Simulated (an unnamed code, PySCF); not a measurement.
# C6H4F2: results and run times by method

C6H4F2 (SMILES Fc1ccc(F)cc1) has 12 atoms, and is taken here as neutral and with spin multiplicity 1. A run at the CCSD(T)/def2-TZVPP level (304 basis functions) took 4.8 s in the unnamed code, on one NVIDIA H100 GPU and 2 threads of an AMD EPYC 7R13 (Zen 3).

Neighbour distances: C–F 1.34 Å, C–C 1.38 to 1.39 Å, C–H 1.08 Å. Single points, computed with the unnamed code. Hardware for each run: one NVIDIA H100 GPU and 2 threads of an AMD EPYC 7R13 (Zen 3).

| Method | Basis | Energy (hartree) | Correlation energy (hartree) | HOMO–LUMO gap (eV) | Wall time | Notes |
| --- | --- | --- | --- | --- | --- | --- |
| BLYP-D4 | def2-TZVPP (304 functions) | −430.81704 | – | 4.33 | 2.1 s |  |
| revPBE-D4 | def2-TZVPP (304 functions) | −430.80425 | – | 4.35 | 2.0 s |  |
| B97M-V | def2-TZVPP (304 functions) | −430.84156 | – | 4.76 | 3.7 s |  |
| r²SCAN-D4 | def2-TZVPP (304 functions) | −430.68650 | – | 4.68 | 2.3 s | also forces |
| BHLYP-D4 | def2-TZVPP (304 functions) | −430.69482 | – | 8.24 | 3.3 s |  |
| HSE06-D4 | def2-TZVPP (304 functions) | −430.41991 | – | 5.54 | 3.7 s |  |
| PBE0-D4 | def2-TZVPP (304 functions) | −430.44120 | – | 6.31 | 2.3 s |  |
| PBE-QIDH | def2-TZVPP (304 functions) | −430.36373 | – | – | 3.7 s | 8 frozen orbitals |
| MP2 | def2-QZVPP (576 functions) | −430.12451 | −1.53027 | – | 3.8 s | 8 frozen orbitals |
| RPA@PBE | def2-TZVPP (304 functions) | −430.68531 | −2.18775 | – | 2.7 s | 8 frozen orbitals |
| CCSD(T) | def2-TZVPP (304 functions) | −430.08169 | −1.50528 | – | 4.8 s | 8 frozen orbitals |

No ratio to BLYP-D4/def2-TZVPP is drawn for the higher levels, because of different settings or a GPU on a shared host.

Neighbour distances: C–F 1.34 Å, C–C 1.38 to 1.39 Å, C–H 1.08 Å. NMR calculations, computed with PySCF 2.14.0 (with in-house routines). Settings: pcSseg-2 (344 functions); density fitting. Each one ran with 2 threads of an AMD EPYC 7R43 (Zen 3).

| Method | Mean C shielding (ppm) | Mean H shielding (ppm) | HOMO–LUMO gap (eV) |
| --- | --- | --- | --- |
| KT3 | 53.4 | 24.63 | 4.42 |
| B97-2 | 47.4 | 24.42 | 6.03 |

The CCSD(T)/def2-TZVPP run was launched with `dft run in.yaml --threads 2 --pin off --events-out ev --progress --plain --max-ram 22528MiB --backend cuda --devices 0, --max-vram 18GiB`.

Each time is the wall time of a single run on a host shared with other jobs, which makes it rough. Other jobs may have used the GPU too. The times of the unnamed code are those of a development build of December 2026. Unless noted, its times include a search for a lower state from other starts. The results hold for the settings shown, and need not be converged.
